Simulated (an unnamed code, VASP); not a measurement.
# BeSnBr6: results and run times by method

The system is a crystal of composition BeSnBr6. A relaxation of cell and atoms at the r²SCAN+rVV10 level (8 atoms, 4×4×4 k mesh) needed 92 min in VASP, with 1 MPI rank on an AMD EPYC (Zen 5).

Starting cell: 8 atoms, space group R-3m, edges of 6.151 Å, angles of 97°, 28.38 Å³ per atom. Relaxation of cell and atoms, computed with VASP 6.6.1. Settings: plane waves to 660 eV with PAW (Be, Br, Sn_d); a 4×4×4 k mesh; no spin polarisation. r²SCAN+rVV10 took 92 min with 1 MPI rank on an AMD EPYC (Zen 5). Result: relaxed volume 29.32 Å³/atom, gap 0.06 eV.

The time of r²SCAN+rVV10 includes a first relaxation with PBE, which took 24 min.

Starting cell: 8 atoms, space group R-3m, edges of 6.425 Å, angles of 97.9°, 32.12 Å³ per atom. Relaxation of cell and atoms, run with the unnamed code. Settings: plane waves to 420 eV with PAW; a 4×4×4 k mesh; no spin polarisation; PBEsol. Result: relaxed volume 28.38 Å³/atom, no gap.

Each step of the r²SCAN+rVV10 run was launched with `mpirun -np 1 vasp_std > vasp.out`.

Each time is the wall time of a single run on a shared host, where other jobs can slow it. The unnamed code was a development build of December 2026. Gaps are read on the k mesh, which can miss the band edges. The results hold for the settings shown, and need not be converged.
